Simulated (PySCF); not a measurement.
# C6H13BO2: results and run times by method

C6H13BO2 (SMILES CCCC1COBOC1) has 22 atoms, and is taken here as neutral and with spin multiplicity 1. An NMR calculation at the PBE0/pcSseg-1 level (218 basis functions) finished in 2.7 min in PySCF, on 1 thread of an Intel Xeon at 2.5 GHz. Every run below took under five minutes.

Neighbour distances include: C–O 1.41 Å, B–O 1.36 Å, C–C 1.52 Å, C–H 1.10 to 1.11 Å. NMR calculations, run with PySCF 2.14.0 (with in-house routines). Settings: pcSseg-1 (218 functions); density fitting. Each one ran with 1 thread of an Intel Xeon at 2.5 GHz.

| Method | Mean C shielding (ppm) | Mean H shielding (ppm) | HOMO–LUMO gap (eV) | Wall time | Notes |
| --- | --- | --- | --- | --- | --- |
| PBE0 | 143.0 | 29.16 | 9.15 | 2.7 min | also field gradients and fields on a grid |
| ωB97X-D | 143.6 | 29.31 | 12.95 | 2.5 min |  |

No ratio is drawn from the two times, since the runs differ in settings.

Each time is the wall time of a single run on a shared host, where other jobs can slow it. Results belong to these settings; their convergence is not shown here.
